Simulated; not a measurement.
# FeCo2Al: results and run times by method

The system is a crystal of composition FeCo2Al. A relaxation of cell and atoms at the r²SCAN level (4 atoms, 14×14×14 k mesh) needed 76 s, on 1 thread of an AMD EPYC 9R45 (Zen 5). Every run below took under five minutes.

Starting cell: 4 atoms, space group Fm-3m, edges of 4.031 Å, angles of 60°, 11.58 Å³ per atom. Relaxation of cell and atoms, run with an electronic-structure code. Further output: populations. Settings: plane waves to 500 eV with PAW; a 14×14×14 k mesh; spin-polarised. r²SCAN took 76 s on 1 thread of an AMD EPYC 9R45 (Zen 5). Result: relaxed volume 11.32 Å³/atom, no gap, net moment 5.01 μB.

Starting cell: 4 atoms, space group Fm-3m, edges of 3.998 Å, angles of 60°, 11.30 Å³ per atom. Relaxation of cell and atoms, computed with an electronic-structure code. Further output: populations. Settings: plane waves to 420 eV with PAW; a 6×6×6 k mesh; spin-polarised. PBE took 15 s on 1 thread of an Intel Xeon Platinum 8375C (Ice Lake). Result: relaxed volume 11.58 Å³/atom, no gap, net moment 4.97 μB.

The r²SCAN run was launched with `dft run input.yaml --threads 1 --pin off --max-ram 2560MiB --backend cpu --events-out ev --progress --plain --runs-dir out`.

Times are wall-clock times, each measured once on a shared host, where other jobs can slow it. The times of the program are those of a development build of December 2026. With spin, its times can include a search for a lower state. Some runs may not have reached the lowest state. Results belong to these settings; their convergence is not shown here.
